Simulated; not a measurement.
# Timings for GaGeSiHO: HF and r²SCAN

GaGeSiHO has 5 atoms, and is taken here as neutral and with spin multiplicity 1. A run at the r²SCAN-D4/def2-SVP level (101 basis functions) took 1.9 s, on 1 thread of an Intel Xeon 6975P-C (Granite Rapids).

Neighbour distances include: Ge–Si 2.39 Å, Ga–Si 2.72 Å, Ge–O 2.12 Å, Ga–O 1.88 Å. Single points, run with an electronic-structure code. Each run used 1 thread of an Intel Xeon 6975P-C (Granite Rapids).
- r²SCAN-D4 (def2-SVP, 101 functions; no search from other starts): 1.9 s; energy −4366.44533 hartree, HOMO–LUMO gap 2.00 eV
- HF (STO-3G, 51 functions): 2.2 s; energy −4312.55578 hartree

No ratio is drawn from the two times, since the runs differ in settings.

The r²SCAN-D4/def2-SVP run was launched with `dft run input.yaml --threads 1 --pin off --max-ram 2610MiB --events-out events.jsonl --progress --plain --runs-dir runs`.

Each time is the wall time of a single run on a host shared with other jobs, which makes it rough. The times of the program are those of a development build of December 2026. Unless noted, its times include a search for a lower state from other starts. Results belong to these settings; their convergence is not shown here.
